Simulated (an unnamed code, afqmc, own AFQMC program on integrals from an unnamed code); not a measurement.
Timings for BeGaH: PBE, CCSD(T) and more

BeGaH has 3 atoms, and is taken here with a charge of +1 and with spin multiplicity 2. A run at the CCSD(T)/def2-QZVPP level (155 basis functions) finished in 17 s in the unnamed code, on 1 thread of an Arm Neoverse V2.

Neighbour distances: Be–Ga 2.52 Å, Be–H 1.36 Å. Single points, computed with the unnamed code.

Method    Basis                       Energy (hartree)  Correlation energy (hartree)  Wall time  Hardware                   Notes
PBE       cc-pVDZ (46 functions)      −1939.51129       –                             1.1 s      1 thread, Arm Neoverse V1  unrestricted
r²SCAN    cc-pVDZ (46 functions)      −1939.80944       –                             3.3 s      1 thread, Arm Neoverse V1  unrestricted
HF        cc-pVDZ (46 functions)      −1938.16063       –                             0.51 s     1 thread, Arm Neoverse V1  unrestricted
B3LYP     cc-pVDZ (46 functions)      −1939.90292       –                             1.7 s      1 thread, Arm Neoverse V1  unrestricted
PBE0      cc-pVDZ (46 functions)      −1939.55831       –                             1.8 s      1 thread, Arm Neoverse V1  unrestricted
ωB97M-V   cc-pVDZ (46 functions)      −1939.72479       –                             7.5 s      1 thread, Arm Neoverse V1  unrestricted
B2PLYP    cc-pVDZ (46 functions)      −1939.40859       –                             1.9 s      1 thread, Arm Neoverse V1  15 frozen orbitals; unrestricted
MP2       cc-pVDZ (46 functions)      −1938.23966       −0.07904                      0.45 s     1 thread, Arm Neoverse V1  no frozen orbitals; unrestricted; no search from other starts
RPA@PBE   cc-pVDZ (46 functions)      −1938.29129       −0.15155                      1.6 s      1 thread, Arm Neoverse V1  15 frozen orbitals; unrestricted
CCSD(T)   cc-pVDZ (46 functions)      −1938.23980       −0.07918                      1.3 s      1 thread, Arm Neoverse V1  15 frozen orbitals; unrestricted
CCSD(T)   def2-QZVPP (155 functions)  −1938.32518       −0.08979                      17 s       1 thread, Arm Neoverse V2  15 frozen orbitals; unrestricted
CCSDT     6-31G (40 functions)        −1937.91891       −0.05653                      1.9 s      1 thread, Arm Neoverse V1  15 frozen orbitals; unrestricted
CCSDT(Q)  cc-pVDZ (46 functions)      −1938.24029       −0.07967                      4.2 s      1 thread, Arm Neoverse V1  15 frozen orbitals; unrestricted
full CI   cc-pVDZ (46 functions)      −1938.24012       –                             5.5 s      1 thread, Arm Neoverse V1  15 frozen orbitals; restricted open-shell

No ratio to PBE/cc-pVDZ is drawn for the higher levels, because of different hardware or settings or searches for a lower state. CCSDT(Q)/cc-pVDZ lies 0.49 millihartree below CCSD(T)/cc-pVDZ.

The geometry is the same as above. Single point, run with afqmc (an in-house AFQMC program). Settings: cc-pVDZ (46 functions); unrestricted; 5 correlated electrons; integrals made beforehand. AFQMC/CISD (phaseless, with the CISD trial state; statistical error 0.13 millihartree) result: energy −1938.24021 hartree.

The CCSD(T)/def2-QZVPP run was launched with:
    dft run in.yaml --threads 1 --pin off --events-out ev --progress --plain --max-ram 1843MiB

Each time is the wall time of a single run on a shared host, where other jobs can slow it. The times of the unnamed code are those of a development build of December 2026. Unless noted, its times include a search for a lower state from other starts. Results belong to these settings; their convergence is not shown here.
